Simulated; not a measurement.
Timings for CO3: PBE, MP2 and more

CO3 has 4 atoms, and is taken here as neutral and with spin multiplicity 3, which need not be its ground state. A run at the MP2/def2-QZVPPD level (257 basis functions) finished in 1.8 min, on 4 threads of an Intel Xeon at 2.5 GHz (Skylake/Cascade Lake). Every run below took under five minutes.

Neighbour distances: C–O 1.25 to 1.27 Å. Single points, run with an electronic-structure code. Settings: unrestricted. Each one ran with 4 threads of an Intel Xeon at 2.5 GHz (Skylake/Cascade Lake).

Method     Basis                        Energy (hartree)  Correlation energy (hartree)  Wall time  Notes
LDA        def2-TZVPPD                  −261.82385        –                             16 s
PBE-D4     def2-TZVPPD                  −263.49925        –                             58 s
r²SCAN-D4  def2-TZVPPD                  −263.63840        –                             45 s
B3LYP-D4   def2-TZVPPD                  −263.75601        –                             25 s
PBE0-D4    def2-SVPD (89 functions)     −263.18014        –                             8.5 s
ωB97M-V    def2-TZVPPD                  −263.67894        –                             63 s
B2PLYP     def2-TZVPPD                  −263.57887        –                             38 s       4 frozen orbitals
MP2        def2-QZVPPD (257 functions)  −263.25779        −0.76844                      1.8 min    4 frozen orbitals
CCSD(T)    def2-TZVPPD                  −263.25375        −0.77516                      2.2 min    4 frozen orbitals

No ratio to PBE-D4/def2-TZVPPD is drawn for the higher levels, because of different settings or searches for a lower state. ⟨S²⟩ of the unrestricted determinant reaches 2.24, against 2.00 for a pure spin state. The T1 diagnostic reaches 0.070, so coupled cluster is less dependable here than usual.

Neighbour distances at the start: C–O 1.25 to 1.27 Å. Geometry optimisations, computed with an electronic-structure code. Settings: def2-TZVPP (124 functions); unrestricted.

Method     Energy (hartree)  Correlation energy (hartree)  Dipole (D)  Wall time  Hardware                                        Notes
PBE-D4     −263.50155        –                             0.40        24 s       2 threads, Intel Xeon 6975P-C (Granite Rapids)
r²SCAN-D4  −263.63763        –                             0.90        45 s       2 threads, Intel Xeon 6975P-C (Granite Rapids)
B3LYP-D4   −263.75494        –                             0.96        24 s       2 threads, Intel Xeon 6975P-C (Granite Rapids)
MP2        −263.18895        −0.70282                      –           1.7 min    2 threads, Arm Neoverse N1                      4 frozen orbitals

No ratio to PBE-D4 is drawn for r²SCAN-D4, B3LYP-D4 or MP2, because of different hardware or settings or possibly different numbers of steps. ⟨S²⟩ of the unrestricted determinant reaches 2.26, against 2.00 for a pure spin state.

The MP2/def2-QZVPPD run was launched with:
    dft run input.yaml --threads 4 --pin off --max-ram 10240MiB --backend cpu --events-out ev --progress --plain --runs-dir out

Each time is the wall time of a single run on a host shared with other jobs, which makes it rough. The program was a development build of December 2026, and later builds may differ in speed. Unless noted, its times include a search for a lower state from other starts. The results hold for the settings shown, and need not be converged.
